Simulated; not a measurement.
# Timings for CH7GaMgSi: HF and r²SCAN

CH7GaMgSi has 11 atoms, and is taken here as neutral and with spin multiplicity 1. A run at the r²SCAN-D4/def2-SVP level (117 basis functions) took 3.0 s, on 2 threads of an Arm Neoverse V1.

Neighbour distances include: Ga–Si 2.88 Å, Mg–Ga 2.83 Å, Ga–C 2.06 Å, Mg–Si 2.59 Å. Single points, computed with an electronic-structure code. Each run used 2 threads of an Arm Neoverse V1.
- r²SCAN-D4 (def2-SVP, 117 functions; no search from other starts): 3.0 s; energy −2456.14621 hartree
- HF (STO-3G, 48 functions): 0.30 s; energy −2425.00934 hartree

No cost ratio is given, since the runs differ in settings.

The r²SCAN-D4/def2-SVP run was launched with `dft run input.yaml --threads 2 --pin off --max-ram 4350MiB --events-out events.jsonl --progress --plain --runs-dir runs`.

Each time is the wall time of a single run on a host shared with other jobs, which makes it rough. The program was a development build of December 2026, and later builds may differ in speed. Unless noted, its times include a search for a lower state from other starts. The results hold for the settings shown, and need not be converged.
